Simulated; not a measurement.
# Timings for CHFGeNa: r²SCAN, CCSD(T) and more

CHFGeNa (SMILES [F][Ge+]=[CH][Na]) has 5 atoms, and is taken here with a charge of +1 and with spin multiplicity 1. A run at the CCSD(T)/def2-TZVPP level (156 basis functions) finished in 2.0 min, on 1 thread of an Arm Neoverse V1. Every run below took under five minutes.

Neighbour distances: Ge–F 1.71 Å, Ge–C 1.77 Å, Na–C 2.49 Å, C–H 1.11 Å. Single points, computed with an electronic-structure code. Hardware for each run: 1 thread of an Arm Neoverse V1.
- PBE0 (def2-TZVPD, 175 functions; also forces): 10 s; energy −2377.09861 hartree, HOMO–LUMO gap 3.36 eV
- CCSD(T) (def2-TZVPP, 156 functions; 12 frozen orbitals): 2.0 min; energy −2375.73321 hartree, correlation energy −0.85202 hartree

No ratio is drawn from the two times, since the runs differ in settings.

Another geometry was used too. Neighbour distances: Ge–F 1.74 Å, Ge–C 1.84 Å, Na–C 2.90 Å, C–H 1.10 Å. Single point, run with an electronic-structure code. Settings: def2-SVP (80 functions); no search from other starts. r²SCAN-D4 took 2.3 s on 1 thread of an Arm Neoverse V1. Result: energy −2377.01136 hartree.

The CCSD(T)/def2-TZVPP run was launched with `dft run input.yaml --threads 1 --pin off --max-ram 2610MiB --events-out events.jsonl --progress --plain --runs-dir runs`.

Times are wall-clock times, each measured once on a shared host, where other jobs can slow it. The times of the program are those of a development build of December 2026. Unless noted, its times include a search for a lower state from other starts. The results hold for the settings shown, and need not be converged.
